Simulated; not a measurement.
# AlGeSiH5F at 4 levels of theory: results, times and hardware

AlGeSiH5F (SMILES [F][Al+][GeH2][SiH3]) has 9 atoms, and is taken here with a charge of +1 and with spin multiplicity 1. A run at the CCSD(T)/def2-SVP level (107 basis functions) took 7.2 s, on 2 threads of an Intel Xeon 6975P-C (Granite Rapids).

Neighbour distances include: Ge–Si 2.42 Å, Al–Ge 2.52 Å, Al–F 1.63 Å, Ge–H 1.54 Å. Single points, run with an electronic-structure code. Each one ran with 2 threads of an Intel Xeon 6975P-C (Granite Rapids).

| Method | Basis | Energy (hartree) | Correlation energy (hartree) | HOMO–LUMO gap (eV) | Wall time | Notes |
| --- | --- | --- | --- | --- | --- | --- |
| PBE0 | def2-TZVPD (225 functions) | −2711.03539 | – | 6.02 | 7.8 s | also forces |
| MP2 | def2-TZVPP (233 functions) | −2709.13794 | −0.68511 | – | 5.1 s | 20 frozen orbitals |
| CCSD(T) | def2-SVP (107 functions) | −2708.48257 | −0.61499 | – | 7.2 s | 20 frozen orbitals |

No ratio to PBE0/def2-TZVPD is drawn for MP2/def2-TZVPP or CCSD(T)/def2-SVP, since the runs differ in settings.

Another geometry was used too. Neighbour distances include: Ge–Si 2.50 Å, Al–Ge 2.43 Å, Al–F 1.63 Å, Ge–H 1.54 Å. Single point, run with an electronic-structure code. Settings: def2-SVP (107 functions); no search from other starts. r²SCAN-D4 took 1.5 s on 2 threads of an Intel Xeon 6975P-C (Granite Rapids). Result: energy −2710.94382 hartree, HOMO–LUMO gap 4.57 eV.

The CCSD(T)/def2-SVP run was launched with `dft run input.yaml --threads 2 --pin off --max-ram 4350MiB --events-out events.jsonl --progress --plain --runs-dir runs`.

Each time is the wall time of a single run on a shared host, where other jobs can slow it. The times of the program are those of a development build of December 2026. Unless noted, its times include a search for a lower state from other starts. Results belong to these settings; their convergence is not shown here.
